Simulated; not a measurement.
# What PBEsol and r²SCAN cost for Cr2Cu

The system is a crystal of composition Cr2Cu. A run at the r²SCAN level (3 atoms, 6×6×4 k mesh) took 34 s, on 1 thread of an Arm Neoverse V1. Every run below took under five minutes.

Starting cell: 3 atoms, space group P4/mmm, edges of 2.359, 2.359 and 6.277 Å, angles of 90°, 11.65 Å³ per atom. Relaxation of cell and atoms, computed with an electronic-structure code. Settings: plane waves to 420 eV with PAW; an 18×18×8 k mesh; no spin polarisation. PBEsol took 98 s on 1 thread of an Arm Neoverse V1. Result: relaxed volume 11.68 Å³/atom, no gap.

Another cell: 3 atoms, space group P4/mmm, edges of 2.989, 2.989 and 6.078 Å, angles of 90°, 18.10 Å³ per atom. Single point with forces, stress and populations, computed with an electronic-structure code. Settings: plane waves to 500 eV with PAW; a 6×6×4 k mesh; spin-polarised. r²SCAN took 34 s on 1 thread of an Arm Neoverse V1. Result: no gap, pressure −6.0 GPa, largest force 1.015 eV/Å, net moment 8.65 μB.

The forces show that the atoms are well away from equilibrium.

The r²SCAN run was launched with `dft run input.yaml --threads 1 --pin off --max-ram 2560MiB --backend cpu --events-out ev --progress --plain --runs-dir out`.

Times are wall-clock times, each measured once on a host shared with other jobs, which makes it rough. The program was a development build of December 2026, and later builds may differ in speed. Some runs may not have reached the lowest state. The results hold for the settings shown, and need not be converged.
